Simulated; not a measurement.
# What HF and r²SCAN cost for C6H3FN2

C6H3FN2 (SMILES N#Cc1ccncc1F) has 12 atoms, and is taken here as neutral and with spin multiplicity 1. A run at the r²SCAN-D4/def2-SVP level (141 basis functions) needed 2.8 s, on 2 threads of an Intel Xeon Platinum 8488C (Sapphire Rapids). Every run below took under ten seconds.

Neighbour distances: C–F 1.34 Å, C–N 1.14 to 1.32 Å, C–C 1.38 to 1.42 Å, C–H 1.08 Å. Single points, computed with an electronic-structure code. Each run used 2 threads of an Intel Xeon Platinum 8488C (Sapphire Rapids).
- r²SCAN-D4 (def2-SVP, 141 functions; no search from other starts): 2.8 s; energy −439.19307 hartree, HOMO–LUMO gap 3.86 eV
- HF (STO-3G, 48 functions): 0.36 s; energy −431.63940 hartree

No cost ratio is given, since the runs differ in settings.

The r²SCAN-D4/def2-SVP run was launched with `dft run input.yaml --threads 2 --pin off --max-ram 5220MiB --events-out events.jsonl --progress --plain --runs-dir runs`.

Each time is the wall time of a single run on a host shared with other jobs, which makes it rough. The times of the program are those of a development build of December 2026. Unless noted, its times include a search for a lower state from other starts. The results hold for the settings shown, and need not be converged.
